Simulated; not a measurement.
The cost of calculations on CH2SiSn

CH2SiSn (SMILES [CH]1=[Sn]=[SiH]1) has 5 atoms, and is taken here as neutral and with spin multiplicity 1. A run at the CCSD(T)/def2-TZVPP level (151 basis functions) took 82 s, on 1 thread of an Arm Neoverse N1. Every run below took under five minutes.

Neighbour distances include: Sn–Si 2.52 Å, Sn–C 2.15 Å, Si–C 1.75 Å, Si–H 1.51 Å. Single points, computed with an electronic-structure code. Settings: core potential. Each one ran with 1 thread of an Arm Neoverse N1.

Method   Basis                       Energy (hartree)  Correlation energy (hartree)  HOMO–LUMO gap (eV)  Dipole (D)  Wall time  Notes
PBE0     def2-TZVPD (154 functions)  −542.89144        –                             4.34                0.65        9.9 s      also forces
CCSD(T)  def2-TZVPP (151 functions)  −541.87843        −0.62007                      –                   –           82 s       10 frozen orbitals

No ratio is drawn from the two times, since the runs differ in settings.

Another geometry was used too. Neighbour distances include: Sn–Si 2.48 Å, Sn–C 2.10 Å, Si–C 1.81 Å, Si–H 1.46 Å. Single point, run with an electronic-structure code. Settings: def2-SVP (68 functions); no search from other starts; core potential. r²SCAN-D4 took 2.8 s on 1 thread of an Arm Neoverse N1. Result: energy −542.92995 hartree.

The CCSD(T)/def2-TZVPP run was launched with:
    dft run input.yaml --threads 1 --pin off --max-ram 2610MiB --events-out events.jsonl --progress --plain --runs-dir runs

Each time is the wall time of a single run on a host shared with other jobs, which makes it rough. The program was a development build of December 2026, and later builds may differ in speed. Unless noted, its times include a search for a lower state from other starts. Results belong to these settings; their convergence is not shown here.
